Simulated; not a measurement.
# The cost of calculations on C7H4BN

C7H4BN (SMILES C#CC1=CB(C#N)C=C1) has 13 atoms, and is taken here as neutral and with spin multiplicity 1. A run at the CCSD(T)/def2-SVP level (146 basis functions) finished in 87 s, on 2 threads of an Intel Xeon at 2.5 GHz (Skylake/Cascade Lake). Every run below took under five minutes.

Neighbour distances: C–N 1.16 Å, C–C 1.22 to 1.52 Å, B–C 1.54 to 1.58 Å, C–H 1.08 to 1.09 Å. Single points, computed with an electronic-structure code. Each run used 2 threads of an Intel Xeon at 2.5 GHz (Skylake/Cascade Lake).
- MP2 (def2-TZVPP, 335 functions; 9 frozen orbitals): 44 s; energy −347.89148 hartree, correlation energy −1.33108 hartree
- CCSD(T) (def2-SVP, 146 functions; 9 frozen orbitals): 87 s; energy −347.37545 hartree, correlation energy −1.20200 hartree

No ratio is drawn from the two times, since the runs differ in settings.

Another geometry was used too. Neighbour distances: C–N 1.15 Å, C–C 1.20 to 1.50 Å, B–C 1.51 to 1.58 Å, C–H 1.05 to 1.08 Å. Single point, computed with an electronic-structure code. Settings: def2-SVP (146 functions); no search from other starts. r²SCAN-D4 took 6.0 s on 2 threads of an Intel Xeon at 2.5 GHz (Skylake/Cascade Lake). Result: energy −348.15794 hartree, HOMO–LUMO gap 1.58 eV.

The CCSD(T)/def2-SVP run was launched with `dft run input.yaml --threads 2 --pin off --max-ram 5220MiB --events-out events.jsonl --progress --plain --runs-dir runs`.

Times are wall-clock times, each measured once on a host shared with other jobs, which makes it rough. The times of the program are those of a development build of December 2026. Unless noted, its times include a search for a lower state from other starts. Results belong to these settings; their convergence is not shown here.
